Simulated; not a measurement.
C2H3FOZn: results and run times by method

C2H3FOZn (SMILES [F][Zn][CH]1CO1) has 8 atoms, and is taken here as neutral and with spin multiplicity 1. A run at the CCSD(T)/def2-TZVPP level (230 basis functions) needed 2.0 min, on 4 threads of an Arm Neoverse V2. Every run below took under five minutes.

Neighbour distances include: Zn–F 1.75 Å, Zn–C 1.92 Å, C–O 1.41 to 1.44 Å, C–C 1.47 Å. Single points, computed with an electronic-structure code. Each one ran with 4 threads of an Arm Neoverse V2.

Method     Basis                       Energy (hartree)  Correlation energy (hartree)  HOMO–LUMO gap (eV)  Dipole (D)  Wall time  Notes
LDA        def2-TZVPP (230 functions)  −2027.78682       –                             4.68                –           0.95 s
revPBE-D4  def2-TZVPP (230 functions)  −2032.38419       –                             4.71                –           2.0 s
B97M-V     def2-TZVPP (230 functions)  −2032.14882       –                             5.09                –           7.0 s
r²SCAN-D4  def2-TZVPP (230 functions)  −2032.42736       –                             5.28                2.85        3.8 s      also forces
BHLYP-D4   def2-TZVPP (230 functions)  −2032.39685       –                             9.04                –           2.3 s
HSE06-D4   def2-TZVPP (230 functions)  −2032.03534       –                             6.23                –           2.5 s
PBE0-D4    def2-TZVPP (230 functions)  −2032.04888       –                             7.00                –           2.1 s
PBE-QIDH   def2-TZVPP (230 functions)  −2031.76166       –                             –                   –           4.0 s      13 frozen orbitals
MP2        def2-QZVPP (418 functions)  −2031.13504       −1.42575                      –                   –           13 s       13 frozen orbitals
RPA@PBE    def2-TZVPP (230 functions)  −2031.45943       −1.89311                      –                   –           3.7 s      13 frozen orbitals
CCSD(T)    def2-TZVPP (230 functions)  −2030.98961       −1.33490                      –                   –           2.0 min    13 frozen orbitals

With matching settings and hardware, PBE-QIDH/def2-TZVPP took about 2.0 times as long as revPBE-D4/def2-TZVPP, RPA@PBE/def2-TZVPP about 1.8 times and CCSD(T)/def2-TZVPP about 58 times. No ratio to revPBE-D4/def2-TZVPP is drawn for r²SCAN-D4/def2-TZVPP or MP2/def2-QZVPP, since the runs differ in settings.

Times are wall-clock times, each measured once on a host shared with other jobs, which makes it rough. The times of the program are those of a development build of December 2026. Unless noted, its times include a search for a lower state from other starts. Results belong to these settings; their convergence is not shown here.
